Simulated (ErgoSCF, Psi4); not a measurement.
# What KT2 and B2PLYP cost for CH3BO

CH3BO has 6 atoms, and is taken here with a charge of −1 and with spin multiplicity 2. A run at the B2PLYP/def2-SVPD level (87 basis functions) took 28 s in Psi4, on 1 thread of an AMD EPYC 9R45 (Zen 5). Every run below took under five minutes.

Neighbour distances: C–O 1.14 Å, B–C 1.47 Å, B–H 1.19 Å. Single points, run with Psi4 1.11. Settings: def2-SVPD (87 functions); unrestricted. Each one ran with 1 thread of an AMD EPYC 9R45 (Zen 5).

| Method | Energy (hartree) | Wall time | Notes |
| --- | --- | --- | --- |
| ωB97M-V | −139.76854 | 2.6 min |  |
| ωB97X | −139.79130 | 31 s | also forces |
| B2PLYP | −139.69007 | 28 s | 3 frozen orbitals |

At the same numerical settings on the same kind of machine, B2PLYP took about 0.18 times as long as ωB97M-V. A ratio under one can come from fewer iterations or a quieter host. The highest filled level lies above zero in at least one run, where the extra charge is then held only by the finite basis.

The geometry is the same as above. Single point, computed with ErgoSCF 3.8. Settings: 6-31G* (48 functions); unrestricted. KT2 took 8.7 s on 1 thread of an Arm Neoverse V1. Result: energy −142.16630 hartree.

The B2PLYP/def2-SVPD run was launched with `python ch3bo.py`.

Times are wall-clock times, each measured once on a host shared with other jobs, which makes it rough. The results hold for the settings shown, and need not be converged.
